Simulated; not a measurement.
# Cr2C: results and run times by method

The system is a crystal of composition Cr2C. A run at the r²SCAN level (6 atoms, 8×6×12 k mesh) took 37 s, on 1 thread of an Arm Neoverse V2. Every run below took under five minutes.

Starting cell: 6 atoms, space group Pnnm, edges of 4.324, 4.829 and 2.818 Å, angles of 90°, 9.81 Å³ per atom. Relaxation of cell and atoms, computed with an electronic-structure code. Settings: plane waves to 420 eV with PAW; an 8×6×12 k mesh; no spin polarisation. PBE took 68 s on 1 thread of an Arm Neoverse V2. Result: relaxed volume 9.79 Å³/atom, no gap.

Another cell: 6 atoms, space group Pnnm, edges of 4.319, 4.820 and 2.821 Å, angles of 90°, 9.79 Å³ per atom. Single point with forces and stress, computed with an electronic-structure code. Settings: plane waves to 500 eV with PAW; an 8×6×12 k mesh; no spin polarisation. r²SCAN took 37 s on 1 thread of an Arm Neoverse V2. Result: no gap, pressure −4.8 GPa, largest force 0.071 eV/Å.

The r²SCAN run was launched with `dft run input.yaml --threads 1 --pin off --max-ram 2560MiB --backend cpu --events-out ev --progress --plain --runs-dir out`.

Each time is the wall time of a single run on a host shared with other jobs, which makes it rough. The times of the program are those of a development build of December 2026. The results hold for the settings shown, and need not be converged.
